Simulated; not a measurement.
# How long does CCSD(T) take for C5H7ClN2?

C5H7ClN2 (SMILES CCc1cnc(Cl)[nH]1) has 15 atoms, and is taken here as neutral and with spin multiplicity 1. A run at the CCSD(T)/def2-SVP level (151 basis functions) took 37 s, on 4 threads of an Arm Neoverse V2. Every run below took under a minute.

Neighbour distances include: C–Cl 1.72 Å, C–N 1.31 to 1.39 Å, C–C 1.39 to 1.54 Å, N–H 1.02 Å. Single points, computed with an electronic-structure code. Hardware for each run: 4 threads of an Arm Neoverse V2.

| Method | Basis | Energy (hartree) | Correlation energy (hartree) | Wall time | Notes |
| --- | --- | --- | --- | --- | --- |
| MP2 | def2-TZVPP (357 functions) | −763.33932 | −1.41421 | 9.6 s | 12 frozen orbitals |
| CCSD(T) | def2-SVP (151 functions) | −762.66948 | −1.23829 | 37 s | 12 frozen orbitals |

No ratio is drawn from the two times, since the runs differ in settings.

Another geometry was used too. Neighbour distances include: C–Cl 1.70 Å, C–N 1.30 to 1.38 Å, C–C 1.37 to 1.53 Å, N–H 1.01 Å. Single point, run with an electronic-structure code. Settings: def2-SVP (151 functions); no search from other starts. r²SCAN-D4 took 1.9 s on 4 threads of an Arm Neoverse V2. Result: energy −763.88090 hartree.

The CCSD(T)/def2-SVP run was launched with `dft run input.yaml --threads 4 --pin off --max-ram 7830MiB --events-out events.jsonl --progress --plain --runs-dir runs`.

Each time is the wall time of a single run on a shared host, where other jobs can slow it. The program was a development build of December 2026, and later builds may differ in speed. Unless noted, its times include a search for a lower state from other starts. Results belong to these settings; their convergence is not shown here.
